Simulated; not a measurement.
Timings for C2H6LiN: PBE, CCSD(T) and more

C2H6LiN has 10 atoms, and is taken here as neutral and with spin multiplicity 1. A run at the CCSD(T)/def2-TZVPP level (196 basis functions) needed 74 s, on 2 threads of an Arm Neoverse V1. Every run below took under five minutes.

Neighbour distances include: C–N 1.45 to 1.50 Å, Li–N 1.89 Å, Li–C 1.90 Å, N–H 1.01 Å. The geometry need not be a minimum. Single points, computed with an electronic-structure code. Settings: def2-TZVPP (196 functions). Each run used 2 threads of an Arm Neoverse V1.

Method     Energy (hartree)  Correlation energy (hartree)  HOMO–LUMO gap (eV)  Wall time  Notes
PBE-D4     −141.90674        –                             –                   2.4 s
r²SCAN-D4  −142.01744        –                             –                   5.5 s
B3LYP-D4   −142.13061        –                             –                   3.0 s
PBE0-D4    −141.92628        –                             3.64                3.0 s
ωB97M-V    −142.02654        –                             –                   13 s
CCSD(T)    −141.80517        −0.67832                      –                   74 s       3 frozen orbitals

With matching settings and hardware, r²SCAN-D4 took about 2.3 times as long as PBE-D4, ωB97M-V about 5.3 times and CCSD(T) about 31 times.

The CCSD(T) run was launched with:
    dft run in.yaml --threads 2 --pin off --events-out ev --progress --plain --max-ram 4352MiB

Each time is the wall time of a single run on a shared host, where other jobs can slow it. The times of the program are those of a development build of December 2026. Unless noted, its times include a search for a lower state from other starts. Results belong to these settings; their convergence is not shown here.
